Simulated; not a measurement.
# Timings for C4H12Cl2N2Zr: PBE, PBE0 and more

C4H12Cl2N2Zr has 21 atoms, and is taken here with a charge of +1 and with spin multiplicity 2. A run at the PBE0-D4/def2-TZVP level (372 basis functions) needed 8.0 s, on one NVIDIA H100 GPU and 2 threads of an AMD EPYC 7R13 (Zen 3).

Neighbour distances include: Zr–Cl 2.39 to 2.40 Å, Zr–N 2.01 Å, Zr–C 2.89 to 2.90 Å, C–N 1.44 to 1.45 Å. Single points, run with an electronic-structure code. Settings: def2-TZVP (372 functions); unrestricted; no search from other starts; core potential. Each one ran with one NVIDIA H100 GPU and 2 threads of an AMD EPYC 7R13 (Zen 3).
- PBE-D4 (started from an earlier run): 4.7 s; energy −1235.97066 hartree
- LC-ωPBE (started from an earlier run): 4.4 s; energy −1236.23655 hartree
- PBE0-D4: 8.0 s; energy −1236.03343 hartree

No ratio to PBE-D4 is drawn for LC-ωPBE or PBE0-D4, because of different settings or a start from an earlier run.

The starting geometry is the same as above. Geometry optimisation, computed with an electronic-structure code. Settings: def2-SVP (211 functions); unrestricted; no search from other starts; core potential. r²SCAN-D4 took 74 s on one NVIDIA H100 GPU and 2 threads of an AMD EPYC 7R13 (Zen 3). Result: energy −1235.88675 hartree.

The PBE0-D4/def2-TZVP run was launched with `dft run in.yaml --threads 2 --pin off --events-out ev --progress --plain --max-ram 32768MiB --backend cuda --devices 0, --max-vram 18GiB`.

Each time is the wall time of a single run on a shared host, where other jobs can slow it. Other jobs may have used the GPU too. The program was a development build of December 2026, and later builds may differ in speed. Results belong to these settings; their convergence is not shown here.
